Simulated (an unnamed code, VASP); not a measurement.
# Be3GeS4: PBEsol and r²SCAN

The system is a crystal of composition Be3GeS4. A relaxation of cell and atoms at the r²SCAN+rVV10 level (8 atoms, 6×6×4 k mesh) needed 54 min in VASP, with 1 MPI rank on an AMD EPYC (Zen 5).

Starting cell: 8 atoms, space group P4/mmm, edges of 3.453, 3.453 and 9.392 Å, angles of 90°, 13.99 Å³ per atom. Relaxation of cell and atoms, run with VASP 6.6.1. Settings: plane waves to 660 eV with PAW (Be, Ge_d, S); a 6×6×4 k mesh; no spin polarisation. r²SCAN+rVV10 took 54 min with 1 MPI rank on an AMD EPYC (Zen 5). Result: relaxed volume 14.29 Å³/atom, no gap.

The time of r²SCAN+rVV10 includes a first relaxation with PBE, which took 6.6 min.

Starting cell: 8 atoms, space group P1, edges of 3.432, 3.507 and 9.389 Å, angles of 90.5°, 90.6° and 90.2°, 14.13 Å³ per atom. Relaxation of cell and atoms, computed with the unnamed code. Settings: plane waves to 420 eV with PAW; a 6×6×2 k mesh; no spin polarisation; PBEsol. Result: relaxed volume 18.29 Å³/atom, gap 1.66 eV.

Each step of the r²SCAN+rVV10 run was launched with `mpirun -np 1 vasp_std > vasp.out`.

Times are wall-clock times, each measured once on a shared host, where other jobs can slow it. Gaps are read on the k mesh, which can miss the band edges. The results hold for the settings shown, and need not be converged.
